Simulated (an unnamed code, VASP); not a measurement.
# BiAs3P4 at 2 levels of theory: results, times and hardware

The system is a crystal of composition BiAs3P4. A relaxation of cell and atoms at the r²SCAN+rVV10 level (8 atoms, 6×6×6 k mesh) needed 63 min in VASP, with 1 MPI rank on an Intel Xeon.

Starting cell: 8 atoms, space group I4/mmm, edges of 6.504 Å, angles of 131.4°, 131.4° and 71.3°, 18.97 Å³ per atom. Relaxation of cell and atoms, run with VASP 6.6.1. Settings: plane waves to 550 eV with PAW (As, Bi_d, P); a 6×6×6 k mesh; no spin polarisation. r²SCAN+rVV10 took 63 min with 1 MPI rank on an Intel Xeon. Result: relaxed volume 19.24 Å³/atom, no gap.

The time of r²SCAN+rVV10 includes a first relaxation with PBE, which took 7.7 min.

Starting cell: 8 atoms, space group P1, edges of 6.543, 6.481 and 6.556 Å, angles of 131.8°, 131.9° and 71°, 18.81 Å³ per atom. Relaxation of cell and atoms, run with the unnamed code. Settings: plane waves to 420 eV with PAW; a 4×4×4 k mesh; no spin polarisation; PBEsol. Result: relaxed volume 20.91 Å³/atom, gap 0.16 eV.

Each step of the r²SCAN+rVV10 run was launched with `mpirun -np 1 vasp_std > vasp.out`.

Each time is the wall time of a single run on a host shared with other jobs, which makes it rough. Gaps are read on the k mesh, which can miss the band edges. Results belong to these settings; their convergence is not shown here.
